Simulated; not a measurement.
# CH5BNSi: results and run times by method

CH5BNSi has 9 atoms, and is taken here with a charge of +1 and with spin multiplicity 1. A run at the CCSD(T)/def2-TZVPP level (205 basis functions) took 46 s, on 2 threads of an Arm Neoverse V2.

Neighbour distances include: Si–C 1.92 Å, B–Si 2.10 Å, C–N 1.27 Å, B–C 1.53 Å. Single points, run with an electronic-structure code. Settings: def2-TZVPP (205 functions). Each run used 2 threads of an Arm Neoverse V2.

| Method | Energy (hartree) | Correlation energy (hartree) | HOMO–LUMO gap (eV) | Wall time | Notes |
| --- | --- | --- | --- | --- | --- |
| PBE-D4 | −409.63128 | – | – | 1.9 s |  |
| r²SCAN-D4 | −409.83001 | – | – | 4.0 s |  |
| B3LYP-D4 | −409.96688 | – | – | 2.7 s |  |
| PBE0-D4 | −409.66659 | – | 5.27 | 2.5 s |  |
| ωB97M-V | −409.85782 | – | – | 8.0 s |  |
| CCSD(T) | −409.21392 | −0.63615 | – | 46 s | 8 frozen orbitals |

At the same numerical settings on the same kind of machine, r²SCAN-D4 took about 2.1 times as long as PBE-D4, ωB97M-V about 4.1 times and CCSD(T) about 23 times.

The CCSD(T) run was launched with `dft run in.yaml --threads 2 --pin off --events-out ev --progress --plain --max-ram 4352MiB`.

Times are wall-clock times, each measured once on a shared host, where other jobs can slow it. The times of the program are those of a development build of December 2026. Unless noted, its times include a search for a lower state from other starts. The results hold for the settings shown, and need not be converged.
